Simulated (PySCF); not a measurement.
# Timings for SnH2OCl4: PBE, CCSD(T) and more

SnH2OCl4 has 8 atoms, and is taken here as neutral and with spin multiplicity 1. A run at the CCSD(T)/def2-SVP level (122 basis functions) finished in 89 s in PySCF, on 2 threads of an Intel Xeon 6975P-C (Granite Rapids). Every run below took under five minutes.

Neighbour distances: Sn–Cl 2.28 to 2.84 Å, Sn–O 2.02 Å, Cl–H 1.46 Å, O–H 0.96 Å. The geometry comes from a search for a transition state. Single points, run with PySCF 2.14.0. Settings: density fitting; core potential. Each one ran with 2 threads of an Intel Xeon 6975P-C (Granite Rapids).

| Method | Basis | Energy (hartree) | Correlation energy (hartree) | HOMO–LUMO gap (eV) | Dipole (D) | Wall time | Notes |
| --- | --- | --- | --- | --- | --- | --- | --- |
| PBE-D4 | def2-TZVPP (277 functions) | −2130.95872 | – | 3.64 | 2.26 | 21 s |  |
| SVWN5 | def2-TZVPP (277 functions) | −2124.99955 | – | 3.47 | 2.29 | 16 s |  |
| r²SCAN-D4 | def2-TZVPP (277 functions) | −2131.71127 | – | 4.16 | 2.33 | 32 s |  |
| B3LYP-D4 | def2-TZVPP (277 functions) | −2131.92096 | – | 5.36 | 2.26 | 18 s |  |
| PBE0-D4 | def2-TZVPP (277 functions) | −2131.10912 | – | 5.96 | 2.29 | 17 s |  |
| ωB97M-V | def2-TZVPP (277 functions) | −2131.61953 | – | 10.29 | 2.27 | 73 s |  |
| B2PLYP | def2-TZVPP (277 functions) | −2130.99912 | – | – | – | 16 s | 25 frozen orbitals |
| MP2 | def2-TZVPP (277 functions) | −2128.94864 | −1.34196 | – | – | 6.3 s | 25 frozen orbitals |
| CCSD(T) | def2-SVP (122 functions) | −2127.78574 | −0.92209 | – | – | 89 s | 25 frozen orbitals |

On like hardware and at like settings, ωB97M-V/def2-TZVPP took about 3.5 times as long as PBE-D4/def2-TZVPP, B2PLYP/def2-TZVPP about 0.77 times and MP2/def2-TZVPP about 0.30 times. A ratio under one can come from fewer iterations or a quieter host. No ratio to PBE-D4/def2-TZVPP is drawn for CCSD(T)/def2-SVP, since the runs differ in settings.

The CCSD(T)/def2-SVP run was launched with `python input.py`.

Each time is the wall time of a single run on a host shared with other jobs, which makes it rough. The results hold for the settings shown, and need not be converged.
